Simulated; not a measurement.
# How long does CCSD(T) take for C2H6N2?

C2H6N2 (SMILES C#N.CN) has 10 atoms, and is taken here as neutral and with spin multiplicity 1. A run at the CCSD(T)/def2-TZVPPD level (250 basis functions) took 85 s, on 4 threads of an Arm Neoverse V2.

Neighbour distances: C–N 1.15 to 1.46 Å, N–H 1.01 Å, C–H 1.09 to 1.10 Å. No bond of normal length joins CH5N and CHN, which come within 1.99 Å. Single points, computed with an electronic-structure code. Hardware for each run: 4 threads of an Arm Neoverse V2.

| Method | Basis | Energy (hartree) | Correlation energy (hartree) | Wall time | Notes |
| --- | --- | --- | --- | --- | --- |
| PBE-D4 | def2-TZVPPD (250 functions) | −189.13180 | – | 1.4 s |  |
| revPBE-D4 | def2-TZVPPD (250 functions) | −189.33193 | – | 1.4 s |  |
| B97M-V | def2-TZVPPD (250 functions) | −189.34817 | – | 6.0 s |  |
| r²SCAN-D4 | def2-TZVPPD (250 functions) | −189.25371 | – | 2.8 s |  |
| HF | STO-3G (26 functions) | −185.71799 | – | 0.10 s |  |
| B3LYP-D4 | def2-TZVPPD (250 functions) | −189.38688 | – | 1.8 s |  |
| HSE06-D4 | def2-TZVPPD (250 functions) | −189.13126 | – | 1.8 s |  |
| ωB97M-V | def2-TZVPPD (250 functions) | −189.28649 | – | 5.5 s |  |
| B2PLYP | def2-TZVPPD (250 functions) | −189.21669 | – | 3.8 s | 4 frozen orbitals |
| MP2 | def2-QZVPPD (450 functions) | −188.98652 | −0.80023 | 16 s | 4 frozen orbitals |
| CCSD(T) | def2-TZVPPD (250 functions) | −188.99271 | −0.81447 | 85 s | 4 frozen orbitals |

At the same numerical settings on the same kind of machine, ωB97M-V/def2-TZVPPD took about 4.1 times as long as PBE-D4/def2-TZVPPD, B2PLYP/def2-TZVPPD about 2.8 times and CCSD(T)/def2-TZVPPD about 63 times. No ratio to PBE-D4/def2-TZVPPD is drawn for MP2/def2-QZVPPD, since the runs differ in settings.

The CCSD(T)/def2-TZVPPD run was launched with `dft run in.yaml --threads 4 --pin off --events-out ev --progress --plain --max-ram 9574MiB`.

Each time is the wall time of a single run on a shared host, where other jobs can slow it. The program was a development build of December 2026, and later builds may differ in speed. Unless noted, its times include a search for a lower state from other starts. Results belong to these settings; their convergence is not shown here.
